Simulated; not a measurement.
# Pb3SnO4: results and run times by method

The system is a crystal of composition Pb3SnO4. A run at the r²SCAN level (8 atoms, 8×8×8 k mesh) finished in 49 s, on 1 thread of an Intel Xeon 6975P-C (Granite Rapids), building on an earlier run. Every run below took under ten minutes.

Cell: 8 atoms, space group I4mm, edges of 6.738 Å, angles of 130.3°, 130.3° and 72.9°, 21.71 Å³ per atom. Single points, computed with an electronic-structure code. Settings: an 8×8×8 k mesh; no spin polarisation; started from an earlier run. Each one ran with 1 thread of an Intel Xeon 6975P-C (Granite Rapids).
- PBE (plane waves to 420 eV with PAW; also bands on a path): 39 s; gap 1.33 eV
- r²SCAN (plane waves to 500 eV with PAW; also analysis of states): 49 s; gap 1.61 eV

No ratio is drawn from the two times, since the runs differ in settings.

Starting cell: 16 atoms, space group I4mm, edges of 5.576, 5.576 and 10.467 Å, angles of 90°, 20.34 Å³ per atom. Relaxation of cell and atoms, computed with an electronic-structure code. Settings: plane waves to 500 eV with PAW; a 6×6×4 k mesh; no spin polarisation. r²SCAN took 8.1 min on 2 threads of an Intel Xeon 6975P-C (Granite Rapids). Result: relaxed volume 20.29 Å³/atom, gap 1.35 eV.

The r²SCAN (single point) run was launched with `dft run input.yaml --threads 1 --pin off --max-ram 2560MiB --backend cpu --events-out ev --progress --plain --runs-dir out`.

Times are wall-clock times, each measured once on a shared host, where other jobs can slow it. The times of the program are those of a development build of December 2026. Gaps are read on the k mesh, which can miss the band edges. The results hold for the settings shown, and need not be converged.
